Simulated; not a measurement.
AlSiH3SO: results and run times by method

AlSiH3SO (SMILES S[SiH]1[O][AlH]1) has 7 atoms, and is taken here as neutral and with spin multiplicity 1. A run at the CCSD(T)/def2-TZVPP level (199 basis functions) took 49 s, on 2 threads of an Arm Neoverse V2. Every run below took under a minute.

Neighbour distances include: Si–S 2.13 Å, Al–Si 2.27 Å, Si–O 1.68 Å, Al–O 1.74 Å. Single points, run with an electronic-structure code. Settings: def2-TZVPP (199 functions). Each one ran with 2 threads of an Arm Neoverse V2.

Method     Energy (hartree)  Correlation energy (hartree)  HOMO–LUMO gap (eV)  Wall time  Notes
PBE-D4     −1006.73954       –                             –                   2.5 s
r²SCAN-D4  −1007.15577       –                             –                   5.5 s
B3LYP-D4   −1007.33943       –                             –                   3.2 s
PBE0-D4    −1006.81759       –                             4.76                3.3 s
ωB97M-V    −1007.18809       –                             –                   11 s
CCSD(T)    −1005.78318       −0.66804                      –                   49 s       16 frozen orbitals

On like hardware and at like settings, r²SCAN-D4 took about 2.2 times as long as PBE-D4, ωB97M-V about 4.5 times and CCSD(T) about 20 times.

The CCSD(T) run was launched with:
    dft run in.yaml --threads 2 --pin off --events-out ev --progress --plain --max-ram 4352MiB

Times are wall-clock times, each measured once on a host shared with other jobs, which makes it rough. The times of the program are those of a development build of December 2026. Unless noted, its times include a search for a lower state from other starts. Results belong to these settings; their convergence is not shown here.
